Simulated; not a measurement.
Sr3Au2 at 2 levels of theory: results, times and hardware

The system is a crystal of composition Sr3Au2. A relaxation of cell and atoms at the r²SCAN level (15 atoms, 6×6×6 k mesh) needed 2.8 min, on 8 threads of an Arm Neoverse V2. Every run below took under five minutes.

Starting cell: 15 atoms, space group R-3, edges of 8.338 Å, angles of 70.6°, 33.31 Å³ per atom. Relaxations of cell and atoms, computed with an electronic-structure code. Settings: a 6×6×6 k mesh; no spin polarisation.

Method  Basis        Relaxed volume (Å³/atom)  Gap (eV)  Wall time  Hardware
PBE     PAW, 420 eV  33.84                     none      4.1 min    4 threads, Intel Xeon at 2.5 GHz (Skylake/Cascade Lake)
r²SCAN  PAW, 500 eV  33.19                     none      2.8 min    8 threads, Arm Neoverse V2

No ratio is drawn from the two times, since the runs differ in hardware and settings.

The r²SCAN run was launched with:
    dft run input.yaml --threads 8 --pin off --max-ram 20480MiB --backend cpu --events-out ev --progress --plain --runs-dir out

Each time is the wall time of a single run on a host shared with other jobs, which makes it rough. The program was a development build of December 2026, and later builds may differ in speed. The results hold for the settings shown, and need not be converged.
